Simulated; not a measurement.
# What LDA and CCSD(T) cost for C2H2ClFO

C2H2ClFO (SMILES OC=C(F)Cl) has 7 atoms, and is taken here as neutral and with spin multiplicity 1. A run at the CCSD(T)/def2-TZVPP level (194 basis functions) needed 1.9 min, on 2 threads of an Arm Neoverse V1. Every run below took under five minutes.

Neighbour distances include: C–Cl 1.71 Å, C–F 1.33 Å, C–O 1.35 Å, C–C 1.33 Å. Single points, run with an electronic-structure code. Hardware for each run: 2 threads of an Arm Neoverse V1.

| Method | Basis | Energy (hartree) | Correlation energy (hartree) | HOMO–LUMO gap (eV) | Dipole (D) | Wall time | Notes |
| --- | --- | --- | --- | --- | --- | --- | --- |
| LDA | def2-TZVPP (194 functions) | −709.41741 | – | 4.94 | – | 1.4 s |  |
| revPBE-D4 | def2-TZVPP (194 functions) | −712.62350 | – | 5.02 | – | 2.3 s |  |
| B97M-V | def2-TZVPP (194 functions) | −712.58816 | – | 5.61 | – | 12 s |  |
| r²SCAN-D4 | def2-TZVPP (194 functions) | −712.61565 | – | 5.44 | 0.74 | 6.0 s | also forces |
| BHLYP-D4 | def2-TZVPP (194 functions) | −712.64538 | – | 9.56 | – | 3.6 s |  |
| HSE06-D4 | def2-TZVPP (194 functions) | −712.33500 | – | 6.49 | – | 3.7 s |  |
| PBE0-D4 | def2-TZVPP (194 functions) | −712.35423 | – | 7.28 | – | 3.5 s |  |
| PBE-QIDH | def2-TZVPP (194 functions) | −712.22652 | – | – | – | 6.5 s | 9 frozen orbitals |
| MP2 | def2-QZVPP (358 functions) | −711.87144 | −1.07307 | – | – | 23 s | 9 frozen orbitals |
| RPA@PBE | def2-TZVPP (194 functions) | −712.24648 | −1.53287 | – | – | 6.0 s | 9 frozen orbitals |
| CCSD(T) | def2-TZVPP (194 functions) | −711.82989 | −1.05556 | – | – | 1.9 min | 9 frozen orbitals |

At the same numerical settings on the same kind of machine, PBE-QIDH/def2-TZVPP took about 4.7 times as long as LDA/def2-TZVPP, RPA@PBE/def2-TZVPP about 4.3 times and CCSD(T)/def2-TZVPP about 81 times. No ratio to LDA/def2-TZVPP is drawn for r²SCAN-D4/def2-TZVPP or MP2/def2-QZVPP, since the runs differ in settings.

Another geometry was used too. Neighbour distances include: C–Cl 1.76 Å, C–F 1.37 Å, C–O 1.29 Å, C–C 1.32 Å. The geometry need not be a minimum. Single point, computed with an electronic-structure code. Settings: 6-31G (53 functions). CCSDT (9 frozen orbitals) took 48 s on 2 threads of an Arm Neoverse V1. Result: energy −710.98678 hartree, correlation energy −0.49885 hartree.

The CCSD(T)/def2-TZVPP run was launched with `dft run in.yaml --threads 2 --pin off --events-out ev --progress --plain --max-ram 4352MiB`.

Times are wall-clock times, each measured once on a host shared with other jobs, which makes it rough. The program was a development build of December 2026, and later builds may differ in speed. Unless noted, its times include a search for a lower state from other starts. The results hold for the settings shown, and need not be converged.
